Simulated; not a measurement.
Timings for C4H5FGeN2: HF and r²SCAN

C4H5FGeN2 (SMILES [CH3][GeH2][C](F)(C#N)C#N) has 13 atoms, and is taken here as neutral and with spin multiplicity 1. A run at the r²SCAN-D4/def2-SVP level (155 basis functions) finished in 2.4 s, on 4 threads of an Arm Neoverse V1. Every run below took under ten seconds.

Neighbour distances include: Ge–C 1.96 to 2.05 Å, C–F 1.39 Å, C–N 1.14 Å, C–C 1.44 Å. Single points, computed with an electronic-structure code. Each one ran with 4 threads of an Arm Neoverse V1.

Method     Basis                     Energy (hartree)  Wall time  Notes
r²SCAN-D4  def2-SVP (155 functions)  −2440.97684       2.4 s      no search from other starts
HF         STO-3G (58 functions)     −2409.77558       0.32 s

No ratio is drawn from the two times, since the runs differ in settings.

The r²SCAN-D4/def2-SVP run was launched with:
    dft run input.yaml --threads 4 --pin off --max-ram 7830MiB --events-out events.jsonl --progress --plain --runs-dir runs

Times are wall-clock times, each measured once on a host shared with other jobs, which makes it rough. The program was a development build of December 2026, and later builds may differ in speed. Unless noted, its times include a search for a lower state from other starts. The results hold for the settings shown, and need not be converged.
